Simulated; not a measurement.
# The cost of calculations on Cu2Al2

Cu2Al2 has 4 atoms, and is taken here as neutral and with spin multiplicity 1. A run at the CCSD(T)/def2-TZVPP level (212 basis functions) needed 65 s, on 4 threads of an Arm Neoverse V1, building on an earlier run.

Neighbour distances: Cu–Cu 2.39 Å, Cu–Al 2.37 Å, Al–Al 2.53 Å. Single points, run with an electronic-structure code. Settings: no search from other starts. Each one ran with 4 threads of an Arm Neoverse V1.

| Method | Basis | Energy (hartree) | Correlation energy (hartree) | HOMO–LUMO gap (eV) | Dipole (D) | Wall time | Notes |
| --- | --- | --- | --- | --- | --- | --- | --- |
| BLYP-D4 | def2-TZVP (164 functions) | −3766.18957 | – | 1.26 | – | 2.2 s | started from an earlier run |
| PBE-D4 | def2-TZVP (164 functions) | −3765.23254 | – | 1.26 | – | 1.9 s | started from an earlier run |
| r²SCAN-D4 | def2-TZVP (164 functions) | −3765.88575 | – | 1.42 | – | 5.5 s | started from an earlier run |
| HSE06-D4 | ANO-RCC-VTZP (186 functions) | −3794.70748 | – | – | 0.92 | 6.5 s | density fitting; also forces |
| PBE0-D4 | def2-TZVP (164 functions) | −3765.23712 | – | 2.56 | – | 3.8 s | started from an earlier run |
| MP2 | def2-TZVP (164 functions) | −3762.73049 | −1.07674 | – | – | 2.9 s | 28 frozen orbitals; started from an earlier run |
| RPA@PBE | def2-TZVP (164 functions) | −3762.91381 | −1.38574 | – | – | 3.8 s | 28 frozen orbitals; started from an earlier run |
| CCSD(T) | def2-TZVPP (212 functions) | −3762.81464 | −1.15983 | – | – | 65 s | 28 frozen orbitals; started from an earlier run |

No ratio to PBE-D4/def2-TZVP is drawn for the higher levels, because of different settings or a start from an earlier run.

The CCSD(T)/def2-TZVPP run was launched with `dft run in.yaml --threads 4 --pin off --events-out ev --progress --plain --max-ram 4787MiB`.

Times are wall-clock times, each measured once on a host shared with other jobs, which makes it rough. The program was a development build of December 2026, and later builds may differ in speed. The results hold for the settings shown, and need not be converged.
